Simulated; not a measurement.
# Timings for CH5AlClFSi: PBE, CCSD(T) and more

CH5AlClFSi (SMILES C[SiH2][Al]([F])[Cl]) has 10 atoms, and is taken here as neutral and with spin multiplicity 1. A run at the CCSD(T)/def2-TZVPP level (258 basis functions) finished in 2.5 min, on 4 threads of an Arm Neoverse V1.

Neighbour distances include: Al–Cl 2.09 Å, Al–Si 2.44 Å, Al–F 1.65 Å, Si–C 1.88 Å. Single points, run with an electronic-structure code. Each one ran with 4 threads of an Arm Neoverse V1.

| Method | Basis | Energy (hartree) | Correlation energy (hartree) | HOMO–LUMO gap (eV) | Dipole (D) | Wall time | Notes |
| --- | --- | --- | --- | --- | --- | --- | --- |
| PBE-D4 | def2-TZVPP (258 functions) | −1132.70742 | – | 4.75 | 2.39 | 2.8 s | also forces |
| r²SCAN-D4 | def2-TZVPP (258 functions) | −1133.18570 | – | 5.20 | 2.37 | 5.5 s | also forces |
| B3LYP-D4 | def2-TZVPP (258 functions) | −1133.40959 | – | 6.25 | 2.39 | 5.5 s | also forces |
| PBE0-D4 | def2-TZVPP (258 functions) | −1132.80530 | – | 6.62 | – | 3.6 s |  |
| ωB97X-V | def2-TZVPP (258 functions) | −1133.13397 | – | 10.81 | – | 9.5 s |  |
| B2PLYP | def2-TZVPP (258 functions) | −1132.87518 | – | – | – | 6.0 s | 17 frozen orbitals |
| MP2 | def2-QZVPP (474 functions) | −1131.74621 | −0.88253 | – | – | 21 s | 17 frozen orbitals |
| CCSD(T) | def2-TZVPP (258 functions) | −1131.72381 | −0.89579 | – | – | 2.5 min | 17 frozen orbitals |

On like hardware and at like settings, r²SCAN-D4/def2-TZVPP took about 2.0 times as long as PBE-D4/def2-TZVPP, and B3LYP-D4/def2-TZVPP about 2.0 times. No ratio to PBE-D4/def2-TZVPP is drawn for the other higher levels, since the runs differ in settings.

The CCSD(T)/def2-TZVPP run was launched with `dft run in.yaml --threads 4 --pin off --events-out ev --progress --plain --max-ram 10444MiB`.

Times are wall-clock times, each measured once on a shared host, where other jobs can slow it. The program was a development build of December 2026, and later builds may differ in speed. Unless noted, its times include a search for a lower state from other starts. The results hold for the settings shown, and need not be converged.
